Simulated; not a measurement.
# BSi3NH9Cl: results and run times by method

BSi3NH9Cl (SMILES BN([SiH3])[SiH2][SiH2]Cl) has 15 atoms, and is taken here as neutral and with spin multiplicity 1. A run at the r²SCAN-D4/def2-SVP level (145 basis functions) needed 4.8 s, on 2 threads of an Arm Neoverse V2. Every run below took under ten seconds.

Neighbour distances include: Si–Cl 2.02 Å, Si–Si 2.31 Å, Si–N 1.76 Å, B–N 1.41 Å. Single points, computed with an electronic-structure code. Hardware for each run: 2 threads of an Arm Neoverse V2.

| Method | Basis | Energy (hartree) | HOMO–LUMO gap (eV) | Wall time | Notes |
| --- | --- | --- | --- | --- | --- |
| r²SCAN-D4 | def2-SVP (145 functions) | −1413.14763 | 5.49 | 4.8 s | no search from other starts |
| HF | STO-3G (55 functions) | −1394.90703 | – | 0.36 s |  |

No cost ratio is given, since the runs differ in settings.

The r²SCAN-D4/def2-SVP run was launched with `dft run input.yaml --threads 2 --pin off --max-ram 6090MiB --events-out events.jsonl --progress --plain --runs-dir runs`.

Times are wall-clock times, each measured once on a host shared with other jobs, which makes it rough. The program was a development build of December 2026, and later builds may differ in speed. Unless noted, its times include a search for a lower state from other starts. The results hold for the settings shown, and need not be converged.
